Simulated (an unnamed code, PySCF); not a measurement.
# How long does CCSD(T) take for Si2PH6F?

Si2PH6F (SMILES F[SiH2][SiH2]P) has 10 atoms, and is taken here as neutral and with spin multiplicity 1. A run at the CCSD(T)/def2-SVP level (98 basis functions) took 5.4 s in the unnamed code, on 2 threads of an Intel Xeon Platinum 8259CL (Cascade Lake).

Neighbour distances include: Si–P 2.29 Å, Si–Si 2.35 Å, Si–F 1.65 Å, P–H 1.44 Å. Single points, run with the unnamed code. Each one ran with 2 threads of an Intel Xeon Platinum 8259CL (Cascade Lake).

| Method | Basis | Energy (hartree) | Correlation energy (hartree) | Wall time | Notes |
| --- | --- | --- | --- | --- | --- |
| MP2 | def2-TZVPP (241 functions) | −1022.32860 | −0.65731 | 6.0 s | 16 frozen orbitals |
| CCSD(T) | def2-SVP (98 functions) | −1021.79356 | −0.58092 | 5.4 s | 16 frozen orbitals |

No ratio is drawn from the two times, since the runs differ in settings.

Another geometry was used too. Neighbour distances include: Si–P 2.24 Å, Si–Si 2.31 Å, Si–F 1.61 Å, P–H 1.38 Å. TDDFT calculation with polarisability and fields on a grid, run with PySCF 2.14.0 (with in-house routines). Settings: def2-SVPD (143 functions); density fitting; PBE0 (6 singlets and 2 triplets). Result: lowest singlet excitation 5.43 eV, HOMO–LUMO gap 6.57 eV.

Another geometry was used too. Neighbour distances include: Si–P 2.24 Å, Si–Si 2.32 Å, Si–F 1.61 Å, P–H 1.38 Å. Single point, run with the unnamed code. Settings: def2-SVP (98 functions); no search from other starts. r²SCAN-D4 took 1.6 s on 2 threads of an Intel Xeon Platinum 8259CL (Cascade Lake). Result: energy −1023.33741 hartree, HOMO–LUMO gap 5.21 eV.

The CCSD(T)/def2-SVP run was launched with `dft run input.yaml --threads 2 --pin off --max-ram 4350MiB --events-out events.jsonl --progress --plain --runs-dir runs`.

Each time is the wall time of a single run on a host shared with other jobs, which makes it rough. The times of the unnamed code are those of a development build of December 2026. Unless noted, its times include a search for a lower state from other starts. Results belong to these settings; their convergence is not shown here.
